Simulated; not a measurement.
# GaGeH2: results and run times by method

GaGeH2 has 4 atoms, and is taken here as neutral and with spin multiplicity 2. A run at the CCSDT(Q)/cc-pVDZ level (64 basis functions) took 17 s, on 1 thread of an Intel Xeon Platinum 8488C (Sapphire Rapids). Every run below took under a minute.

Neighbour distances: Ga–Ge 2.34 Å, Ge–H 1.69 Å, Ga–H 1.58 Å. Single points, computed with an electronic-structure code. Settings: cc-pVDZ (64 functions); unrestricted. Each run used 1 thread of an Intel Xeon Platinum 8488C (Sapphire Rapids).

| Method | Energy (hartree) | Correlation energy (hartree) | Wall time | Notes |
| --- | --- | --- | --- | --- |
| PBE | −4002.34106 | – | 1.9 s |  |
| r²SCAN | −4002.92199 | – | 3.8 s |  |
| HF | −3999.66584 | – | 2.3 s |  |
| B3LYP | −4003.04829 | – | 2.7 s |  |
| PBE0 | −4002.43144 | – | 2.7 s |  |
| ωB97M-V | −4002.71923 | – | 8.5 s |  |
| B2PLYP | −4002.10539 | – | 2.8 s | 28 frozen orbitals |
| MP2 | −3999.80002 | −0.13418 | 1.8 s | 28 frozen orbitals |
| RPA@PBE | −3999.90764 | −0.28138 | 2.2 s | 28 frozen orbitals |
| CCSD(T) | −3999.83810 | −0.17226 | 6.5 s | 28 frozen orbitals |
| CCSDT(Q) | −3999.83984 | −0.17400 | 17 s | 28 frozen orbitals |

No ratio to PBE is drawn for the higher levels, because of searches for a lower state. CCSDT(Q) lies 1.74 millihartree below CCSD(T).

The CCSDT(Q) run was launched with `dft run in.yaml --threads 1 --pin off --events-out ev --progress --plain --max-ram 2393MiB`.

Each time is the wall time of a single run on a host shared with other jobs, which makes it rough. The times of the program are those of a development build of December 2026. Unless noted, its times include a search for a lower state from other starts. Results belong to these settings; their convergence is not shown here.
